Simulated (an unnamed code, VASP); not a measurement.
# The cost of calculations on MgCu

The system is a crystal of composition MgCu. A relaxation of cell and atoms at the r²SCAN level (2 atoms, 18×18×18 k mesh) needed 37 s in the unnamed code, on 1 thread of an Intel Xeon Platinum 8488C (Sapphire Rapids).

Starting cell: 2 atoms, space group Pm-3m, edges of 3.171 Å, angles of 90°, 15.94 Å³ per atom. Relaxation of cell and atoms, run with the unnamed code. Settings: plane waves to 500 eV with PAW; an 18×18×18 k mesh; no spin polarisation. r²SCAN took 37 s on 1 thread of an Intel Xeon Platinum 8488C (Sapphire Rapids). Result: relaxed volume 15.18 Å³/atom, no gap.

Another cell: 2 atoms, space group Pm-3m, edges of 3.155 Å, angles of 90°, 15.70 Å³ per atom. Single point, run with VASP 6.6.1. Settings: plane waves to 600 eV with PAW (Cu, Mg); a 14×14×14 k mesh; no spin polarisation; PBE. Result: no gap, pressure 0.0 GPa.

The r²SCAN run was launched with `dft run input.yaml --threads 1 --pin off --max-ram 3072MiB --backend cpu --events-out ev --progress --plain --runs-dir out`.

Times are wall-clock times, each measured once on a shared host, where other jobs can slow it. The times of the unnamed code are those of a development build of December 2026. Results belong to these settings; their convergence is not shown here.
